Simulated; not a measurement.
CH5AlSe2: results and run times by method

CH5AlSe2 (SMILES C[Se+]1[AlH2-][Se]1) has 9 atoms, and is taken here as neutral and with spin multiplicity 1. A run at the r²SCAN-D4/def2-SVP level (121 basis functions) needed 2.6 s, on 2 threads of an Intel Xeon Platinum 8488C (Sapphire Rapids).

Neighbour distances include: Se–Se 2.37 Å, Al–Se 2.35 to 2.54 Å, C–Se 1.96 Å, Al–H 1.54 to 1.55 Å. Single points, run with an electronic-structure code. Each run used 2 threads of an Intel Xeon Platinum 8488C (Sapphire Rapids).

Method     Basis                     Energy (hartree)  Wall time  Notes
r²SCAN-D4  def2-SVP (121 functions)  −5085.94347       2.6 s      no search from other starts
HF         STO-3G (55 functions)     −5026.51741       0.71 s

No cost ratio is given, since the runs differ in settings.

The r²SCAN-D4/def2-SVP run was launched with:
    dft run input.yaml --threads 2 --pin off --max-ram 4350MiB --events-out events.jsonl --progress --plain --runs-dir runs

Times are wall-clock times, each measured once on a host shared with other jobs, which makes it rough. The times of the program are those of a development build of December 2026. Unless noted, its times include a search for a lower state from other starts. Results belong to these settings; their convergence is not shown here.
